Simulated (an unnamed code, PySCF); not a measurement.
# C3H10GaNO: results and run times by method

C3H10GaNO (SMILES CC[O][GaH][NH]C) has 16 atoms, and is taken here as neutral and with spin multiplicity 1. A run at the CCSD(T)/def2-SVP level (152 basis functions) needed 43 s in the unnamed code, on 4 threads of an Arm Neoverse V2.

Neighbour distances include: Ga–O 1.78 Å, Ga–N 1.82 Å, C–O 1.40 Å, C–N 1.44 Å. Single points, computed with the unnamed code. Each one ran with 4 threads of an Arm Neoverse V2.

| Method | Basis | Energy (hartree) | Correlation energy (hartree) | Wall time | Notes |
| --- | --- | --- | --- | --- | --- |
| MP2 | def2-TZVPP (343 functions) | −2173.31649 | −1.21062 | 9.3 s | 14 frozen orbitals |
| CCSD(T) | def2-SVP (152 functions) | −2172.65729 | −1.08580 | 43 s | 14 frozen orbitals |

No ratio is drawn from the two times, since the runs differ in settings.

Another geometry was used too. Neighbour distances include: Ga–O 1.73 Å, Ga–N 1.82 Å, C–O 1.41 Å, C–N 1.46 Å. TDDFT calculation with polarisability, computed with PySCF 2.14.0 (with in-house routines). Settings: def2-SVPD (221 functions); density fitting; PBE0 (6 singlets and 2 triplets). Result: lowest singlet excitation 5.45 eV, HOMO–LUMO gap 6.33 eV.

Another geometry was used too. Neighbour distances include: Ga–O 1.71 Å, Ga–N 1.83 Å, C–O 1.41 Å, C–N 1.46 Å. Single point, run with the unnamed code. Settings: def2-SVP (152 functions); no search from other starts. r²SCAN-D4 took 2.2 s on 4 threads of an Arm Neoverse V2. Result: energy −2174.59511 hartree.

The CCSD(T)/def2-SVP run was launched with `dft run input.yaml --threads 4 --pin off --max-ram 7830MiB --events-out events.jsonl --progress --plain --runs-dir runs`.

Each time is the wall time of a single run on a host shared with other jobs, which makes it rough. The times of the unnamed code are those of a development build of December 2026. Unless noted, its times include a search for a lower state from other starts. The results hold for the settings shown, and need not be converged.
